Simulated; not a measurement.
# CH5FGeS at 2 levels of theory: results, times and hardware

CH5FGeS has 9 atoms, and is taken here with a charge of +1 and with spin multiplicity 2. A run at the B97/x2c-TZVPPall level (222 basis functions) took 3.7 s, on 4 threads of an Intel Xeon Platinum 8581C (Emerald Rapids). Every run below took under ten seconds.

Neighbour distances include: Ge–S 2.21 Å, Ge–F 1.75 Å, Ge–C 1.93 Å, Ge–H 1.53 Å. Single points, run with an electronic-structure code. Settings: unrestricted. Hardware for each run: 4 threads of an Intel Xeon Platinum 8581C (Emerald Rapids).

| Method | Basis | Energy (hartree) | Wall time | Notes |
| --- | --- | --- | --- | --- |
| B97 | x2c-TZVPPall (222 functions) | −2638.72564 | 3.7 s | no search from other starts; density fitting; also forces |
| revPBE0-D4 | def2-mTZVP (111 functions) | −2615.65010 | 2.0 s |  |

No cost ratio is given, since the runs differ in settings.

The B97/x2c-TZVPPall run was launched with `dft run in.yaml --threads 4 --pin off --events-out ev --progress --plain --max-ram 10444MiB`.

Times are wall-clock times, each measured once on a host shared with other jobs, which makes it rough. The times of the program are those of a development build of December 2026. Unless noted, its times include a search for a lower state from other starts. Results belong to these settings; their convergence is not shown here.
